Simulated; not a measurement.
The cost of calculations on AlBH2F

AlBH2F has 5 atoms, and is taken here as neutral and with spin multiplicity 2. A run at the CCSD(T)/def2-SVP level (56 basis functions) took 2.6 s, on 1 thread of an Arm Neoverse V1.

Neighbour distances: Al–B 2.13 Å, B–F 1.33 Å, Al–H 1.60 Å, B–H 1.22 Å. Single points, run with an electronic-structure code. Settings: def2-SVP (56 functions); unrestricted. Each run used 1 thread of an Arm Neoverse V1.

Method   Energy (hartree)  Correlation energy (hartree)  Wall time  Notes
PBE      −367.83860        –                             1.4 s
SVWN5    −366.13012        –                             0.75 s
r²SCAN   −368.02636        –                             4.2 s
HF       −367.01038        –                             0.44 s
B3LYP    −368.14366        –                             2.5 s
PBE0-D4  −367.87023        –                             2.4 s
ωB97M-V  −368.04960        –                             14 s
B2PLYP   −367.88751        –                             3.0 s      7 frozen orbitals
MP2      −367.31982        −0.30944                      0.50 s     7 frozen orbitals
RPA@PBE  −367.51502        −0.53823                      3.3 s      7 frozen orbitals
CCSD(T)  −367.35599        −0.34562                      2.6 s      7 frozen orbitals

No ratio to PBE is drawn for the higher levels, since the runs differ in settings. MP2 gives 90 % of the correlation energy of CCSD(T).

The CCSD(T) run was launched with:
    dft run job.yaml --threads 1 --pin off --max-ram 3480MiB --events-out events.jsonl --progress --plain --runs-dir runs

Times are wall-clock times, each measured once on a host shared with other jobs, which makes it rough. The program was a development build of December 2026, and later builds may differ in speed. Unless noted, its times include a search for a lower state from other starts. Results belong to these settings; their convergence is not shown here.
